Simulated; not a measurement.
# The cost of calculations on SiAsPH

SiAsPH (SMILES [Si-]1=[As]P1) has 4 atoms, and is taken here with a charge of −1 and with spin multiplicity 1. A run at the CCSD(T)/def2-SVPD level (94 basis functions) took 26 s, on 1 thread of an AMD EPYC (Zen 3). Every run below took under a minute.

Neighbour distances: As–P 2.40 Å, Si–As 2.24 Å, Si–P 2.37 Å, P–H 1.45 Å. Single points, computed with an electronic-structure code. Each one ran with 1 thread of an AMD EPYC (Zen 3).
- PBE0 (def2-TZVPD, 149 functions; also forces): 14 s; energy −2866.87618 hartree, HOMO–LUMO gap 3.64 eV
- MP2 (def2-TZVPPD, 167 functions; 19 frozen orbitals): 20 s; energy −2865.02680 hartree, correlation energy −0.53548 hartree
- CCSD(T) (def2-SVPD, 94 functions; 19 frozen orbitals): 26 s; energy −2864.50206 hartree, correlation energy −0.50613 hartree

No ratio to PBE0/def2-TZVPD is drawn for MP2/def2-TZVPPD or CCSD(T)/def2-SVPD, since the runs differ in settings.

Another geometry was used too. Neighbour distances: As–P 2.28 Å, Si–As 2.22 Å, Si–P 2.25 Å, P–H 1.41 Å. Single point, computed with an electronic-structure code. Settings: def2-SVPD (94 functions); no search from other starts. r²SCAN-D4 took 6.0 s on 1 thread of an AMD EPYC (Zen 3). Result: energy −2866.84998 hartree.

The CCSD(T)/def2-SVPD run was launched with `dft run input.yaml --threads 1 --pin off --max-ram 2610MiB --events-out events.jsonl --progress --plain --runs-dir runs`.

Times are wall-clock times, each measured once on a host shared with other jobs, which makes it rough. The times of the program are those of a development build of December 2026. Unless noted, its times include a search for a lower state from other starts. Results belong to these settings; their convergence is not shown here.
